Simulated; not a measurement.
C2H3AlClNO: results and run times by method

C2H3AlClNO (SMILES [CH3][Al]([Cl])[N]=C=O) has 9 atoms, and is taken here as neutral and with spin multiplicity 1. A run at the CCSD(T)/def2-TZVPP level (250 basis functions) needed 2.7 min, on 4 threads of an Arm Neoverse V1. Every run below took under five minutes.

Neighbour distances include: Al–Cl 2.09 Å, Al–N 1.76 Å, Al–C 1.93 Å, C–O 1.16 Å. Single points, computed with an electronic-structure code. Each run used 4 threads of an Arm Neoverse V1.

Method     Basis                       Energy (hartree)  Correlation energy (hartree)  HOMO–LUMO gap (eV)  Dipole (D)  Wall time  Notes
LDA        def2-TZVPP (250 functions)  −906.65034        –                             5.38                –           1.3 s
revPBE-D4  def2-TZVPP (250 functions)  −910.70198        –                             5.49                –           2.0 s
B97M-V     def2-TZVPP (250 functions)  −910.67859        –                             6.01                –           9.0 s
r²SCAN-D4  def2-TZVPP (250 functions)  −910.71858        –                             6.09                2.57        4.9 s      also forces
HSE06-D4   def2-TZVPP (250 functions)  −910.35898        –                             6.86                –           3.6 s
PBE0-D4    def2-TZVPP (250 functions)  −910.38320        –                             7.63                –           3.3 s
ωB97X-V    def2-TZVPP (250 functions)  −910.70307        –                             11.92               –           8.5 s
B2PLYP     def2-TZVPP (250 functions)  −910.48337        –                             –                   –           5.5 s      14 frozen orbitals
MP2        def2-QZVPP (458 functions)  −909.58268        −1.07342                      –                   –           19 s       14 frozen orbitals
RPA@PBE    def2-TZVPP (250 functions)  −909.98684        −1.57447                      –                   –           5.5 s      14 frozen orbitals
CCSD(T)    def2-TZVPP (250 functions)  −909.55011        −1.06952                      –                   –           2.7 min    14 frozen orbitals

At the same numerical settings on the same kind of machine, B2PLYP/def2-TZVPP took about 4.2 times as long as LDA/def2-TZVPP, RPA@PBE/def2-TZVPP about 4.2 times and CCSD(T)/def2-TZVPP about 130 times. No ratio to LDA/def2-TZVPP is drawn for r²SCAN-D4/def2-TZVPP or MP2/def2-QZVPP, since the runs differ in settings.

The CCSD(T)/def2-TZVPP run was launched with:
    dft run in.yaml --threads 4 --pin off --events-out ev --progress --plain --max-ram 10444MiB

Times are wall-clock times, each measured once on a host shared with other jobs, which makes it rough. The times of the program are those of a development build of December 2026. Unless noted, its times include a search for a lower state from other starts. The results hold for the settings shown, and need not be converged.
